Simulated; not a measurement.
# KSiHS at 2 levels of theory: results, times and hardware

KSiHS (SMILES [SH]#[Si][K]) has 4 atoms, and is taken here as neutral and with spin multiplicity 1. A run at the r²SCAN-D4/def2-SVP level (65 basis functions) needed 1.5 s, on 1 thread of an Intel Xeon 6975P-C (Granite Rapids). Every run below took under ten seconds.

Neighbour distances: K–Si 3.15 Å, Si–S 2.23 Å, S–H 1.33 Å. Single points, run with an electronic-structure code. Each one ran with 1 thread of an Intel Xeon 6975P-C (Granite Rapids).

| Method | Basis | Energy (hartree) | Wall time | Notes |
| --- | --- | --- | --- | --- |
| r²SCAN-D4 | def2-SVP (65 functions) | −1287.78890 | 1.5 s | no search from other starts |
| HF | STO-3G (32 functions) | −1272.37399 | 0.14 s |  |

No ratio is drawn from the two times, since the runs differ in settings.

The r²SCAN-D4/def2-SVP run was launched with `dft run input.yaml --threads 1 --pin off --max-ram 2610MiB --events-out events.jsonl --progress --plain --runs-dir runs`.

Each time is the wall time of a single run on a shared host, where other jobs can slow it. The program was a development build of December 2026, and later builds may differ in speed. Unless noted, its times include a search for a lower state from other starts. The results hold for the settings shown, and need not be converged.
